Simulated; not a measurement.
# What PBE and CCSD(T) cost for GaSiH3

GaSiH3 has 5 atoms, and is taken here as neutral and with spin multiplicity 1. A run at the CCSD(T)/def2-TZVPP level (132 basis functions) took 9.0 s, on 2 threads of an Arm Neoverse V2. Every run below took under ten seconds.

Neighbour distances: Ga–Si 2.60 Å, Si–H 1.50 Å. Single points, run with an electronic-structure code. Hardware for each run: 2 threads of an Arm Neoverse V2.

| Method | Basis | Energy (hartree) | Correlation energy (hartree) | HOMO–LUMO gap (eV) | Wall time | Notes |
| --- | --- | --- | --- | --- | --- | --- |
| BLYP-D4 | def2-TZVPP (132 functions) | −2216.20466 | – | – | 1.1 s |  |
| PBE-D4 | def2-TZVPP (132 functions) | −2215.68287 | – | – | 1.0 s |  |
| B97M-V | def2-TZVPP (132 functions) | −2215.68025 | – | – | 5.5 s |  |
| r²SCAN-D4 | def2-TZVPP (132 functions) | −2216.08011 | – | – | 2.6 s |  |
| B3LYP-D4 | def2-TZVPP (132 functions) | −2216.21205 | – | – | 1.6 s |  |
| PBE0-D4 | def2-TZVPP (132 functions) | −2215.74903 | – | 3.53 | 1.6 s |  |
| ωB97M-V | def2-TZVPP (132 functions) | −2215.98959 | – | – | 5.5 s |  |
| B2PLYP | def2-TZVPP (132 functions) | −2215.63511 | – | – | 2.6 s | 14 frozen orbitals |
| MP2 | def2-QZVPP (249 functions) | −2214.54461 | −0.58488 | – | 8.0 s | 14 frozen orbitals |
| RPA@PBE | def2-TZVPP (132 functions) | −2214.45545 | −0.58675 | – | 2.2 s | 14 frozen orbitals |
| CCSD(T) | def2-TZVPP (132 functions) | −2214.28152 | −0.37084 | – | 9.0 s | 14 frozen orbitals |

With matching settings and hardware, B2PLYP/def2-TZVPP took about 2.6 times as long as PBE-D4/def2-TZVPP, RPA@PBE/def2-TZVPP about 2.2 times and CCSD(T)/def2-TZVPP about 9.0 times. No ratio to PBE-D4/def2-TZVPP is drawn for MP2/def2-QZVPP, since the runs differ in settings.

The CCSD(T)/def2-TZVPP run was launched with `dft run in.yaml --threads 2 --pin off --events-out ev --progress --plain --max-ram 4352MiB`.

Times are wall-clock times, each measured once on a host shared with other jobs, which makes it rough. The times of the program are those of a development build of December 2026. Unless noted, its times include a search for a lower state from other starts. Results belong to these settings; their convergence is not shown here.
